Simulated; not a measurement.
What PBEsol and r²SCAN cost for Rb2LiAlF6

The system is a crystal of composition Rb2LiAlF6. A run at the r²SCAN level (10 atoms, 6×6×6 k mesh) took 67 s, on 2 threads of an Intel Xeon at 2.5 GHz (Skylake/Cascade Lake). Every run below took under five minutes.

Cell: 10 atoms, space group Fm-3m, edges of 5.818 Å, angles of 60°, 13.93 Å³ per atom. Single points with forces, stress, Bader charges and fields on a grid, run with an electronic-structure code. Settings: a 6×6×6 k mesh; no spin polarisation. Each run used 2 threads of an Intel Xeon at 2.5 GHz (Skylake/Cascade Lake).

Method  Basis        Gap (eV)  Pressure (GPa)  Largest force (eV/Å)  Wall time
PBEsol  PAW, 420 eV  7.09      −3.0            0.171                 53 s
r²SCAN  PAW, 500 eV  8.20      −3.5            0.284                 67 s

No ratio is drawn from the two times, since the runs differ in settings.

The r²SCAN run was launched with:
    dft run input.yaml --threads 2 --pin off --max-ram 4096MiB --backend cpu --events-out ev --progress --plain --runs-dir out

Times are wall-clock times, each measured once on a shared host, where other jobs can slow it. The times of the program are those of a development build of December 2026. Gaps are read on the k mesh, which can miss the band edges. Results belong to these settings; their convergence is not shown here.
